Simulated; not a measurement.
# The cost of calculations on Si2HS

Si2HS has 4 atoms, and is taken here as neutral and with spin multiplicity 2. A run at the CCSD(T)/def2-TZVPP level (140 basis functions) took 41 s, on 2 threads of an Arm Neoverse V1. Every run below took under a minute.

Neighbour distances: Si–S 2.11 Å, Si–Si 2.23 Å, S–H 1.35 Å. Single points, run with an electronic-structure code. Settings: def2-TZVPP (140 functions); unrestricted. Each one ran with 2 threads of an Arm Neoverse V1.

| Method | Energy (hartree) | Correlation energy (hartree) | Wall time | Notes |
| --- | --- | --- | --- | --- |
| PBE-D4 | −977.27140 | – | 22 s |  |
| r²SCAN-D4 | −977.64450 | – | 51 s |  |
| B3LYP-D4 | −977.78718 | – | 12 s |  |
| PBE0-D4 | −977.34691 | – | 22 s |  |
| ωB97M-V | −977.66034 | – | 40 s |  |
| CCSD(T) | −976.34994 | −0.41376 | 41 s | 15 frozen orbitals |

No ratio to PBE-D4 is drawn for the higher levels, because of different settings or searches for a lower state. ⟨S²⟩ of the unrestricted determinant reaches 1.51, against 0.75 for a pure spin state. The T1 diagnostic reaches 0.068, so coupled cluster is less dependable here than usual.

The CCSD(T) run was launched with `dft run in.yaml --threads 2 --pin off --events-out ev --progress --plain --max-ram 4352MiB`.

Times are wall-clock times, each measured once on a shared host, where other jobs can slow it. The times of the program are those of a development build of December 2026. Unless noted, its times include a search for a lower state from other starts. The results hold for the settings shown, and need not be converged.
